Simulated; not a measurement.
# GaGe22H32: results and run times by method

GaGe22H32 has 55 atoms, and is taken here with a charge of +1 and with spin multiplicity 1. A run at the PBE0-D4/def2-SVP level (896 basis functions) needed 11 s, on one NVIDIA H100 GPU and 11 threads of an AMD EPYC 7R13 (Zen 3).

Neighbour distances: Ge–Ge 2.42 to 2.48 Å, Ga–Ge 2.43 to 2.53 Å, Ge–H 1.54 to 1.55 Å. Single points, run with an electronic-structure code. Settings: density fitting. Hardware for each run: one NVIDIA H100 GPU and 11 threads of an AMD EPYC 7R13 (Zen 3).

| Method | Basis | Energy (hartree) | HOMO–LUMO gap (eV) | Wall time | Notes |
| --- | --- | --- | --- | --- | --- |
| PBE-D4 | def2-SVP (896 functions) | −47625.28299 | 0.37 | 6.0 s | no search from other starts; started from an earlier run |
| B97M-V | def2-SVP (896 functions) | −47623.56229 | 0.51 | 9.0 s | no search from other starts; started from an earlier run |
| r²SCAN | def2-mTZVP (924 functions) | −48030.82781 | – | 54 s | unrestricted; scalar-relativistic; also forces |
| PBE0-D4 | def2-SVP (896 functions) | −47626.55421 | 1.48 | 11 s | no search from other starts |

No ratio to PBE-D4/def2-SVP is drawn for B97M-V/def2-SVP, r²SCAN/def2-mTZVP or PBE0-D4/def2-SVP, because of different settings or a start from an earlier run.

The PBE0-D4/def2-SVP run was launched with `dft run in.yaml --threads 11 --pin off --events-out ev --progress --plain --max-ram 110592MiB --backend cuda --devices 0, --max-vram 75GiB`.

Each time is the wall time of a single run on a host shared with other jobs, which makes it rough. The times of the program are those of a development build of December 2026. Unless noted, its times include a search for a lower state from other starts. The results hold for the settings shown, and need not be converged.
